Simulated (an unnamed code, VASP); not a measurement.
# Sn2GeAs4: results and run times by method

The system is a crystal of composition Sn2GeAs4. A relaxation of cell and atoms at the r²SCAN+rVV10 level (7 atoms, 4×6×4 k mesh) took 5.6 min in the unnamed code, on 4 threads of an Arm Neoverse V1.

Starting cell: 7 atoms, space group Pm, edges of 6.564, 4.090 and 6.597 Å, angles of 90°, 91.1° and 90°, 25.30 Å³ per atom. Relaxation of cell and atoms, computed with the unnamed code. Settings: plane waves to 500 eV with PAW; a 4×6×4 k mesh; no spin polarisation. r²SCAN+rVV10 took 5.6 min on 4 threads of an Arm Neoverse V1. Result: relaxed volume 25.99 Å³/atom, no gap.

The cell is the same as at the start above. Single point with forces and stress, computed with VASP 6.6.1. Settings: plane waves to 500 eV with PAW (As, Ge_d, Sn_d); a 4×6×4 k mesh; no spin polarisation; PBEsol. Result: no gap, pressure 0.1 GPa, largest force 0.033 eV/Å.

The r²SCAN+rVV10 run was launched with `dft run input.yaml --threads 4 --pin off --max-ram 4608MiB --backend cpu --events-out ev --progress --plain --runs-dir out`.

Each time is the wall time of a single run on a host shared with other jobs, which makes it rough. The unnamed code was a development build of December 2026, and later builds may differ in speed. The results hold for the settings shown, and need not be converged.
